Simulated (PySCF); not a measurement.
# The cost of calculations on C6H6N6O2

C6H6N6O2 (SMILES Cn1nnc2c(C(N)=O)ncn2c1=O) has 20 atoms, and is taken here as neutral and with spin multiplicity 1. An NMR calculation at the B3LYP/pcSseg-1 level (268 basis functions) needed 1.7 min in PySCF, on 1 thread of an AMD EPYC 9R14 (Zen 4). Every run below took under five minutes.

Neighbour distances include: N–N 1.24 to 1.35 Å, C–O 1.20 to 1.21 Å, C–N 1.30 to 1.45 Å, C–C 1.39 to 1.48 Å. NMR calculations, computed with PySCF 2.14.0 (with in-house routines). Settings: pcSseg-1 (268 functions); density fitting. Each run used 1 thread of an AMD EPYC 9R14 (Zen 4).

| Method | Mean C shielding (ppm) | Mean H shielding (ppm) | HOMO–LUMO gap (eV) | Wall time |
| --- | --- | --- | --- | --- |
| PBE | 60.9 | 26.19 | 2.54 | 2.6 min |
| B3LYP | 56.5 | 26.34 | 4.56 | 1.7 min |
| PBE0 | 62.4 | 26.18 | 4.95 | 2.2 min |

No ratio to PBE is drawn for B3LYP or PBE0, because of possibly different loads on the hosts. A busy host probably lengthened the runs of PBE, B3LYP and PBE0.

Times are wall-clock times, each measured once on a shared host, where other jobs can slow it. The results hold for the settings shown, and need not be converged.
